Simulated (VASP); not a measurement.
# The cost of calculations on Pb4SeS3

The system is an interface cell of composition Pb4SeS3. A run at the HSE06 level (8 atoms, 4×4×1 k mesh) took 48 min in VASP, with 1 MPI rank on an Intel Xeon Platinum 8375C (Ice Lake).

Cell: 8 atoms, edges of 4.313, 4.313 and 11.885 Å, angles of 90°. Single points with forces and stress, computed with VASP 6.6.1. Settings: no spin polarisation.

| Method | Basis | k mesh | Gap (eV) | Largest force (eV/Å) | Wall time | Hardware | Notes |
| --- | --- | --- | --- | --- | --- | --- | --- |
| PBEsol | PAW (Pb_d, S, Se), 400 eV | 6×6×2 | 0.27 | 0.005 | 1.9 min | 1 MPI rank, Intel Xeon | also fields on a grid |
| r²SCAN | PAW (Pb_d, S, Se), 440 eV | 4×4×1 | 0.61 | 0.013 | 3.0 min | 1 MPI rank, Intel Xeon | also fields on a grid |
| HSE06 | PAW (Pb_d, S, Se), 400 eV | 4×4×1 | 0.81 | 0.020 | 48 min | 1 MPI rank, Intel Xeon Platinum 8375C (Ice Lake) |  |

No ratio to PBEsol is drawn for r²SCAN or HSE06, since the runs differ in hardware or settings. The times of r²SCAN and HSE06 include a first step with PBE, which took 49 s and 59 s.

Each step of the HSE06 run was launched with `mpirun -np 1 vasp_std > vasp.out`.

Each time is the wall time of a single run on a host shared with other jobs, which makes it rough. Gaps lie between the cell's highest filled and lowest empty level on the k mesh. The results hold for the settings shown, and need not be converged.
